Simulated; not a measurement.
How long does CCSD(T) take for C3HF2?

C3HF2 (SMILES FC1(F)[C]=C1) has 6 atoms, and is taken here as neutral and with spin multiplicity 2. A run at the CCSD(T)/def2-SVP level (75 basis functions) finished in 6.3 s, on 1 thread of an Intel Xeon 6975P-C (Granite Rapids).

Neighbour distances: C–F 1.35 Å, C–C 1.30 to 1.51 Å, C–H 1.08 Å. Single points, computed with an electronic-structure code. Settings: unrestricted. Each run used 1 thread of an Intel Xeon 6975P-C (Granite Rapids).

Method   Basis                       Energy (hartree)  Correlation energy (hartree)  Wall time  Notes
MP2      def2-TZVPP (169 functions)  −313.95097        −0.92493                      5.7 s      5 frozen orbitals
CCSD(T)  def2-SVP (75 functions)     −313.41725        −0.77287                      6.3 s      5 frozen orbitals

No ratio is drawn from the two times, since the runs differ in settings.

Another geometry was used too. Neighbour distances: C–F 1.34 Å, C–C 1.30 to 1.53 Å, C–H 1.06 Å. Single point, run with an electronic-structure code. Settings: def2-SVP (75 functions); unrestricted; no search from other starts. r²SCAN-D4 took 1.8 s on 1 thread of an Intel Xeon 6975P-C (Granite Rapids). Result: energy −314.04254 hartree.

The CCSD(T)/def2-SVP run was launched with:
    dft run input.yaml --threads 1 --pin off --max-ram 2610MiB --events-out events.jsonl --progress --plain --runs-dir runs

Each time is the wall time of a single run on a host shared with other jobs, which makes it rough. The times of the program are those of a development build of December 2026. Unless noted, its times include a search for a lower state from other starts. The results hold for the settings shown, and need not be converged.
